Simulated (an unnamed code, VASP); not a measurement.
# How long does r²SCAN take for Mg5?

The system is a slab of composition Mg5. A relaxation of the atoms at the r²SCAN level (5 atoms, 12×12×1 k mesh) finished in 58 s in the unnamed code, on 1 thread of an Intel Xeon Platinum 8488C (Sapphire Rapids).

Starting cell: 5 atoms, edges of 3.192, 3.192 and 25.213 Å, angles of 90°, 90° and 120°. Relaxation of the atoms, run with the unnamed code. Further output: fields on a grid. Settings: plane waves to 500 eV with PAW; a 12×12×1 k mesh; no spin polarisation. r²SCAN took 58 s on 1 thread of an Intel Xeon Platinum 8488C (Sapphire Rapids). Result: no gap.

Another structure of this composition, at the start: 5 atoms, edges of 3.137, 3.137 and 26.158 Å, angles of 90°, 90° and 120°. Relaxation of the atoms, computed with VASP 6.6.1. Settings: plane waves to 520 eV with PAW (Mg); a 13×13×1 k mesh; no spin polarisation; LDA. Result: no gap.

The r²SCAN run was launched with `dft run input.yaml --threads 1 --pin off --max-ram 2560MiB --backend cpu --events-out ev --progress --plain --runs-dir out`.

Each time is the wall time of a single run on a host shared with other jobs, which makes it rough. The times of the unnamed code are those of a development build of December 2026. The results hold for the settings shown, and need not be converged.
